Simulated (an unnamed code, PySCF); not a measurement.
# Timings for C4H9P: r²SCAN and more

C4H9P (SMILES CCP1CC1) has 14 atoms, and is taken here as neutral and with spin multiplicity 1.

Neighbour distances: C–P 1.84 to 1.88 Å, C–C 1.50 to 1.52 Å, C–H 1.08 to 1.09 Å. Single points, run with the unnamed code. Hardware for each run: 2 threads of an Intel Xeon at 2.7 GHz.
- r²SCAN-D4 (def2-SVP, 119 functions; no search from other starts): 2.3 s; energy −498.81954 hartree
- HF (STO-3G, 38 functions): 0.33 s; energy −491.76284 hartree

No cost ratio is given, since the runs differ in settings.

Another geometry was used too. Neighbour distances: C–P 1.84 to 1.87 Å, C–C 1.50 to 1.52 Å, C–H 1.08 to 1.09 Å. NMR calculation, computed with PySCF 2.14.0 (with in-house routines). Settings: pcSseg-1 (137 functions); density fitting; PBE0. Result: mean C shielding 170.9 ppm, mean H shielding 30.87 ppm, HOMO–LUMO gap 7.83 eV.

The r²SCAN-D4/def2-SVP run was launched with `dft run input.yaml --threads 2 --pin off --max-ram 4350MiB --events-out events.jsonl --progress --plain --runs-dir runs`.

Times are wall-clock times, each measured once on a shared host, where other jobs can slow it. The unnamed code was a development build of December 2026, and later builds may differ in speed. Unless noted, its times include a search for a lower state from other starts. Results belong to these settings; their convergence is not shown here.
